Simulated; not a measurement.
# Timings for CHBOS: PBE, CCSD(T) and more

CHBOS has 5 atoms, and is taken here as neutral and with spin multiplicity 1. A run at the CCSD(T)/def2-TZVPP level (149 basis functions) finished in 12 s, on 2 threads of an Arm Neoverse V2.

Neighbour distances: B–S 1.60 Å, C–O 1.12 Å, B–H 1.17 Å. No bond of normal length joins BHS and CO, which come within 3.44 Å. Single points, run with an electronic-structure code. Settings: def2-TZVPP (149 functions). Hardware for each run: 2 threads of an Arm Neoverse V2.
- PBE-D4: 0.90 s; energy −536.69244 hartree
- r²SCAN-D4: 1.9 s; energy −536.92393 hartree
- B3LYP-D4: 1.1 s; energy −537.06083 hartree
- PBE0-D4: 1.1 s; energy −536.72484 hartree, HOMO–LUMO gap 7.29 eV
- ωB97M-V: 4.1 s; energy −536.97612 hartree
- CCSD(T) (8 frozen orbitals): 12 s; energy −536.28921 hartree, correlation energy −0.67289 hartree

With matching settings and hardware, ωB97M-V took about 2.1 times as long as r²SCAN-D4, and CCSD(T) about 6.3 times.

The CCSD(T) run was launched with `dft run in.yaml --threads 2 --pin off --events-out ev --progress --plain --max-ram 4352MiB`.

Times are wall-clock times, each measured once on a shared host, where other jobs can slow it. The program was a development build of December 2026, and later builds may differ in speed. Unless noted, its times include a search for a lower state from other starts. Results belong to these settings; their convergence is not shown here.
